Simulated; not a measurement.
# The cost of calculations on Au2I

Au2I has 3 atoms, and is taken here as neutral and with spin multiplicity 2. A run at the CCSD(T)/def2-SVP level (90 basis functions) finished in 17 s, on 4 threads of an Arm Neoverse V2, building on an earlier run.

Neighbour distances: Au–Au 2.65 Å, Au–I 2.76 Å. Single points, run with an electronic-structure code. Settings: unrestricted; no search from other starts; core potential; started from an earlier run. Each run used 4 threads of an Arm Neoverse V2.

| Method | Basis | Energy (hartree) | Correlation energy (hartree) | Dipole (D) | Wall time | Notes |
| --- | --- | --- | --- | --- | --- | --- |
| LDA | def2-TZVP (130 functions) | −568.42015 | – | – | 1.2 s |  |
| PBE-D4 | def2-TZVP (130 functions) | −569.29604 | – | 0.66 | 2.5 s | also forces |
| r²SCAN-D4 | def2-TZVP (130 functions) | −569.44888 | – | – | 6.0 s |  |
| LC-ωPBE | def2-TZVP (130 functions) | −569.26724 | – | – | 7.0 s |  |
| PBE0-D4 | def2-TZVP (130 functions) | −569.22282 | – | – | 3.1 s |  |
| CCSD(T) | def2-SVP (90 functions) | −567.06226 | −0.80122 | – | 17 s | 4 frozen orbitals |

No ratio to PBE-D4/def2-TZVP is drawn for the higher levels, since the runs differ in settings.

The CCSD(T)/def2-SVP run was launched with `dft run in.yaml --threads 4 --pin off --events-out ev --progress --plain --max-ram 3916MiB`.

Times are wall-clock times, each measured once on a shared host, where other jobs can slow it. The times of the program are those of a development build of December 2026. Results belong to these settings; their convergence is not shown here.
